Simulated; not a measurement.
What PBE and HSE06 cost for CaGa15N15

The system is a supercell of composition CaGa15N15 with a charge of +1 per cell. A run at the HSE06 level (31 atoms, 1×1×1 shifted k mesh) finished in 71 s, on 8 threads of an Intel Xeon Platinum 8488C (Sapphire Rapids), building on an earlier run. Every run below took under five minutes.

Cell: 31 atoms, edges of 6.437, 6.437 and 10.487 Å, angles of 90°, 90° and 120°, 12.14 Å³ per atom. Single points with forces, computed with an electronic-structure code. Settings: a 1×1×1 shifted k mesh; spin-polarised; total moment held. Each one ran with 8 threads of an Intel Xeon Platinum 8488C (Sapphire Rapids).

Method  Basis                         Gap (eV)  Largest force (eV/Å)  Net moment (μB)  Wall time  Notes
PBE     PAW (an earlier set), 550 eV  0.71      0.032                 1.00             5.4 s
r²SCAN  PAW (an earlier set), 500 eV  1.08      0.253                 1.00             8.9 s
HSE06   PAW (an earlier set), 420 eV  1.64      0.410                 1.00             71 s       started from an earlier run; also populations, field gradients and analysis of states

No ratio to PBE is drawn for r²SCAN or HSE06, since the runs differ in settings. At one k point in this cell, the results of HSE06 may be off.

The HSE06 run was launched with:
    dft run input.yaml --threads 8 --pin off --max-ram 19783MiB --backend cpu --events-out ev --progress --plain --runs-dir out

Each time is the wall time of a single run on a shared host, where other jobs can slow it. The program was a development build of December 2026, and later builds may differ in speed. With spin, its times can include a search for a lower state. Gaps lie between the cell's highest filled and lowest empty level on the k mesh. The 1×1×1 mesh is coarse, and a denser one would cost more. The results hold for the settings shown, and need not be converged.
